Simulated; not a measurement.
# Ge10H14 at 7 levels of theory: results, times and hardware

Ge10H14 has 24 atoms, and is taken here as neutral and with spin multiplicity 1. A run at the RPA@PBE/def2-TZVP level (564 basis functions) needed 7.5 s, on one NVIDIA H100 GPU and 4 threads of an AMD EPYC 7R13 (Zen 3), building on an earlier run. Every run below took under ten seconds.

Neighbour distances: Ge–Ge 2.44 to 2.49 Å, Ge–H 1.56 to 1.57 Å. Single points, run with an electronic-structure code. Settings: no search from other starts. Hardware for each run: one NVIDIA H100 GPU and 4 threads of an AMD EPYC 7R13 (Zen 3).

| Method | Basis | Energy (hartree) | Correlation energy (hartree) | HOMO–LUMO gap (eV) | Dipole (D) | Wall time | Notes |
| --- | --- | --- | --- | --- | --- | --- | --- |
| PBE-D4 | def2-TZVP (564 functions) | −20775.49980 | – | 1.26 | 0.09 | 3.7 s | density fitting; started from an earlier run; also forces |
| r²SCAN-D4 | def2-TZVP (564 functions) | −20778.54981 | – | 1.49 | – | 3.6 s | density fitting; started from an earlier run |
| HF | STO-3G (194 functions) | −20526.09868 | – | 9.18 | – | 1.7 s |  |
| PBE0-D4 | def2-TZVP (564 functions) | −20776.04788 | – | 2.79 | 0.16 | 5.5 s | density fitting; started from an earlier run; also forces |
| PBE-QIDH | def2-TZVP (564 functions) | −20772.71429 | – | – | – | 5.5 s | 90 frozen orbitals; density fitting; started from an earlier run |
| MP2 | def2-TZVP (564 functions) | −20764.44998 | −2.50239 | – | – | 6.5 s | 90 frozen orbitals; started from an earlier run |
| RPA@PBE | def2-TZVP (564 functions) | −20765.56342 | −3.88982 | – | – | 7.5 s | 90 frozen orbitals; started from an earlier run |

No ratio to PBE-D4/def2-TZVP is drawn for the higher levels, because of different settings or a start from an earlier run. A busy host probably lengthened several of these runs.

The RPA@PBE/def2-TZVP run was launched with `dft run in.yaml --threads 4 --pin off --events-out ev --progress --plain --max-ram 46080MiB --backend cuda --devices 0, --max-vram 37GiB`.

Times are wall-clock times, each measured once on a shared host, where other jobs can slow it. Other jobs may have used the GPU too. The times of the program are those of a development build of December 2026. The results hold for the settings shown, and need not be converged.
